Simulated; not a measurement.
# AlBGeH3: results and run times by method

AlBGeH3 has 6 atoms, and is taken here as neutral and with spin multiplicity 2. A run at the r²SCAN-D4/def2-SVP level (79 basis functions) needed 6.3 s, on 1 thread of an Arm Neoverse V1. Every run below took under ten seconds.

Neighbour distances: Al–Ge 2.45 Å, B–Ge 2.05 Å, Al–B 2.33 Å, B–H 1.18 to 1.19 Å. No bond of normal length joins AlBGeH2 and H, which come within 1.92 Å. Single points, computed with an electronic-structure code. Settings: unrestricted. Each run used 1 thread of an Arm Neoverse V1.

| Method | Basis | Energy (hartree) | Wall time | Notes |
| --- | --- | --- | --- | --- |
| r²SCAN-D4 | def2-SVP (79 functions) | −2345.59362 | 6.3 s | no search from other starts |
| HF | STO-3G (35 functions) | −2316.73005 | 0.36 s |  |

No cost ratio is given, since the runs differ in settings.

The r²SCAN-D4/def2-SVP run was launched with `dft run input.yaml --threads 1 --pin off --max-ram 2610MiB --events-out events.jsonl --progress --plain --runs-dir runs`.

Each time is the wall time of a single run on a host shared with other jobs, which makes it rough. The program was a development build of December 2026, and later builds may differ in speed. Unless noted, its times include a search for a lower state from other starts. Results belong to these settings; their convergence is not shown here.
